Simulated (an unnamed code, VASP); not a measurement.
How long does r²SCAN take for BaMg2Sb2?

The system is a crystal of composition BaMg2Sb2. A relaxation of cell and atoms at the r²SCAN+rVV10 level (10 atoms, 6×6×2 k mesh) needed 2.2 min in the unnamed code, on 4 threads of an Arm Neoverse V1.

Starting cell: 10 atoms, space group P6_3/mmc, edges of 4.722, 4.722 and 19.424 Å, angles of 90°, 90° and 120°, 37.51 Å³ per atom. Relaxation of cell and atoms, run with the unnamed code. Further output: fields on a grid. Settings: plane waves to 500 eV with PAW; a 6×6×2 k mesh; no spin polarisation. r²SCAN+rVV10 took 2.2 min on 4 threads of an Arm Neoverse V1. Result: relaxed volume 38.24 Å³/atom, gap 1.04 eV.

The cell is the same as at the start above. Single point with forces, stress and fields on a grid, run with VASP 6.6.1. Settings: plane waves to 600 eV with PAW (Ba_sv, Mg, Sb); a 6×6×2 k mesh; no spin polarisation; PBEsol. Result: gap 0.68 eV, pressure 0.2 GPa, largest force 0.041 eV/Å.

The r²SCAN+rVV10 run was launched with:
    dft run input.yaml --threads 4 --pin off --max-ram 4608MiB --backend cpu --events-out ev --progress --plain --runs-dir out

Each time is the wall time of a single run on a shared host, where other jobs can slow it. The unnamed code was a development build of December 2026, and later builds may differ in speed. Gaps are read on the k mesh, which can miss the band edges. Results belong to these settings; their convergence is not shown here.
